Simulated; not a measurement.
CF3O: results and run times by method

CF3O has 5 atoms, and is taken here as neutral and with spin multiplicity 2. A run at the CCSD(T)/def2-SVP level (70 basis functions) finished in 3.3 s, on 8 threads of an Arm Neoverse V2. Every run below took under ten seconds.

Neighbour distances: C–F 1.33 Å, C–O 1.35 Å. Single points, computed with an electronic-structure code. Settings: def2-SVP (70 functions); unrestricted. Each run used 8 threads of an Arm Neoverse V2.

Method   Energy (hartree)  Correlation energy (hartree)  Wall time  Notes
PBE      −412.07524        –                             1.2 s
SVWN5    −409.71924        –                             0.50 s
r²SCAN   −412.29291        –                             2.8 s
HF       −410.68027        –                             0.62 s
B3LYP    −412.46522        –                             1.1 s
PBE0-D4  −412.07400        –                             0.97 s
ωB97M-V  −412.36827        –                             3.6 s
B2PLYP   −412.14902        –                             1.3 s      5 frozen orbitals
MP2      −411.49184        −0.81158                      0.58 s     5 frozen orbitals
RPA@PBE  −411.83277        −1.21722                      1.4 s      5 frozen orbitals
CCSD(T)  −411.52842        −0.84815                      3.3 s      5 frozen orbitals

No ratio to PBE is drawn for the higher levels, because of different settings or searches for a lower state. MP2 gives 96 % of the correlation energy of CCSD(T).

The CCSD(T) run was launched with:
    dft run molecule.yaml --threads 8 --pin off --max-ram 17400MiB --events-out events.jsonl --progress --plain --runs-dir runs

Each time is the wall time of a single run on a shared host, where other jobs can slow it. The times of the program are those of a development build of December 2026. Unless noted, its times include a search for a lower state from other starts. Results belong to these settings; their convergence is not shown here.
